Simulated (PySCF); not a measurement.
# The cost of calculations on C6H10BS

C6H10BS (SMILES C[BH-](C)c1cccs1) has 18 atoms, and is taken here with a charge of −1 and with spin multiplicity 1. An NMR calculation at the PBE0/pcSseg-1 level (193 basis functions) took 24 s in PySCF, on 1 thread of an Arm Neoverse V2. Every run below took under a minute.

Neighbour distances include: C–S 1.73 to 1.74 Å, C–C 1.37 to 1.43 Å, B–C 1.63 to 1.65 Å, C–H 1.09 to 1.11 Å. NMR calculation, run with PySCF 2.14.0 (with in-house routines). Settings: pcSseg-1 (193 functions); density fitting. PBE0 took 24 s on 1 thread of an Arm Neoverse V2. Result: mean C shielding 85.1 ppm, mean H shielding 29.26 ppm, HOMO–LUMO gap 5.83 eV.

The geometry is the same as above. Single point, run with PySCF 2.14.0 (with in-house routines). Settings: ma-def2-SVP (198 functions); density fitting; continuum solvent, dichloromethane. ωB97X-D3(BJ) took 14 s on 1 thread of an Arm Neoverse V2. Result: energy −657.68045 hartree, HOMO–LUMO gap 9.39 eV.

Times are wall-clock times, each measured once on a host shared with other jobs, which makes it rough. Results belong to these settings; their convergence is not shown here.
